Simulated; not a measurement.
# The cost of calculations on BAsO4

The system is a crystal of composition BAsO4. A relaxation of cell and atoms at the r²SCAN+rVV10 level (6 atoms, 8×8×6 k mesh) needed 84 s, on 2 threads of an Intel Xeon 6975P-C (Granite Rapids).

Starting cell: 6 atoms, space group C2/m, edges of 5.838, 5.838 and 4.497 Å, angles of 111.1°, 111.1° and 26.6°, 10.61 Å³ per atom. Relaxation of cell and atoms, run with an electronic-structure code. Settings: plane waves to 500 eV with PAW; an 8×8×6 k mesh; no spin polarisation. r²SCAN+rVV10 took 84 s on 2 threads of an Intel Xeon 6975P-C (Granite Rapids). Result: relaxed volume 9.13 Å³/atom, gap 4.15 eV.

Starting cell: 6 atoms, space group C2/m, edges of 5.487, 5.487 and 5.085 Å, angles of 117.5°, 117.5° and 30.7°, 11.45 Å³ per atom. Relaxation of cell and atoms, run with an electronic-structure code. Further output: fields on a grid. Settings: plane waves to 420 eV with PAW; an 8×8×6 k mesh; no spin polarisation. PBEsol took 98 s on 2 threads of an Intel Xeon 6975P-C (Granite Rapids). Result: relaxed volume 10.61 Å³/atom, gap 3.46 eV.

The r²SCAN+rVV10 run was launched with `dft run input.yaml --threads 2 --pin off --max-ram 2211MiB --backend cpu --events-out ev --progress --plain --runs-dir out`.

Each time is the wall time of a single run on a host shared with other jobs, which makes it rough. The times of the program are those of a development build of December 2026. Gaps are read on the k mesh, which can miss the band edges. Results belong to these settings; their convergence is not shown here.
